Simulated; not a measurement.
How long does CCSD(T) take for BSiNH4ClF?

BSiNH4ClF (SMILES N[SiH](F)BCl) has 9 atoms, and is taken here as neutral and with spin multiplicity 1. A run at the CCSD(T)/def2-TZVPP level (233 basis functions) finished in 2.9 min, on 4 threads of an Intel Xeon Platinum 8259CL (Cascade Lake).

Neighbour distances include: Si–F 1.61 Å, B–Cl 1.75 Å, Si–N 1.70 Å, B–Si 2.02 Å. Single points, computed with an electronic-structure code. Hardware for each run: 4 threads of an Intel Xeon Platinum 8259CL (Cascade Lake).

Method     Basis                       Energy (hartree)  Correlation energy (hartree)  HOMO–LUMO gap (eV)  Dipole (D)  Wall time  Notes
PBE-D4     def2-TZVPP (233 functions)  −931.22457        –                             3.30                1.81        4.5 s      also forces
r²SCAN-D4  def2-TZVPP (233 functions)  −931.62077        –                             3.85                1.77        8.5 s      also forces
PBE0-D4    def2-TZVPP (233 functions)  −931.30060        –                             5.59                –           6.5 s
ωB97M-V    def2-TZVPP (233 functions)  −931.66292        –                             9.81                1.73        20 s       also forces
ωB97X-V    def2-TZVPP (233 functions)  −931.59518        –                             10.21               –           14 s
B2PLYP     def2-TZVPP (233 functions)  −931.39503        –                             –                   –           13 s       13 frozen orbitals
MP2        def2-QZVPP (431 functions)  −930.53622        −0.94125                      –                   –           44 s       13 frozen orbitals
CCSD(T)    def2-TZVPP (233 functions)  −930.50753        −0.94327                      –                   –           2.9 min    13 frozen orbitals

At the same numerical settings on the same kind of machine, r²SCAN-D4/def2-TZVPP took about 1.9 times as long as PBE-D4/def2-TZVPP, and ωB97M-V/def2-TZVPP about 4.4 times. No ratio to PBE-D4/def2-TZVPP is drawn for the other higher levels, since the runs differ in settings.

The CCSD(T)/def2-TZVPP run was launched with:
    dft run in.yaml --threads 4 --pin off --events-out ev --progress --plain --max-ram 10444MiB

Times are wall-clock times, each measured once on a host shared with other jobs, which makes it rough. The times of the program are those of a development build of December 2026. Unless noted, its times include a search for a lower state from other starts. The results hold for the settings shown, and need not be converged.
